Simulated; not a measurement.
ZnSi47C48H at 3 levels of theory: results, times and hardware

The system is a supercell of composition ZnSi47C48H with a charge of −1 per cell. A run at the HSE06 level (97 atoms, 1×1×1 shifted k mesh) took 3.4 min, on 8 threads of an Intel Xeon Platinum 8259CL (Cascade Lake), building on an earlier run. Every run below took under five minutes.

Cell: 97 atoms, edges of 10.718, 10.718 and 10.129 Å, angles of 90°, 90° and 120°, 10.39 Å³ per atom. Single points with forces, computed with an electronic-structure code. Settings: no spin polarisation. Hardware for each run: 8 threads of an Intel Xeon Platinum 8259CL (Cascade Lake).

Method  Basis                         k mesh         Gap (eV)  Largest force (eV/Å)  Wall time  Notes
PBE     PAW (an earlier set), 420 eV  2×2×2 shifted  2.35      0.036                 42 s       started from an earlier run; also populations and analysis of states
r²SCAN  PAW (an earlier set), 500 eV  1×1×1 shifted  2.92      0.426                 23 s
HSE06   PAW (an earlier set), 420 eV  1×1×1 shifted  3.51      0.394                 3.4 min    started from an earlier run; also populations and analysis of states

No ratio to PBE is drawn for r²SCAN or HSE06, since the runs differ in settings.

The HSE06 run was launched with:
    dft run input.yaml --threads 8 --pin off --max-ram 19783MiB --backend cpu --events-out ev --progress --plain --runs-dir out

Each time is the wall time of a single run on a shared host, where other jobs can slow it. The program was a development build of December 2026, and later builds may differ in speed. Gaps lie between the cell's highest filled and lowest empty level on the k mesh. The results hold for the settings shown, and need not be converged.
